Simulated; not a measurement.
# The cost of calculations on CoHg3

The system is a crystal of composition CoHg3. A relaxation of cell and atoms at the r²SCAN level (4 atoms, 4×4×4 k mesh) needed 74 s, on 1 thread of an Arm Neoverse V1. Every run below took under five minutes.

Starting cell: 4 atoms, space group Pm-3m, edges of 4.368 Å, angles of 90°, 20.83 Å³ per atom. Relaxations of cell and atoms, run with an electronic-structure code. Further output: populations. Settings: spin-polarised.
- PBE (plane waves to 420 eV with PAW; 10×10×10 mesh): 2.5 min on 1 thread of an Intel Xeon Platinum 8488C (Sapphire Rapids); relaxed volume 19.42 Å³/atom, no gap, net moment 1.45 μB
- r²SCAN (plane waves to 500 eV with PAW; 4×4×4 mesh): 74 s on 1 thread of an Arm Neoverse V1; relaxed volume 20.05 Å³/atom, no gap, net moment 1.81 μB

No ratio is drawn from the two times, since the runs differ in hardware and settings.

The r²SCAN run was launched with `dft run input.yaml --threads 1 --pin off --max-ram 2560MiB --backend cpu --events-out ev --progress --plain --runs-dir out`.

Times are wall-clock times, each measured once on a host shared with other jobs, which makes it rough. The times of the program are those of a development build of December 2026. With spin, its times can include a search for a lower state. Some runs may not have reached the lowest state. The results hold for the settings shown, and need not be converged.
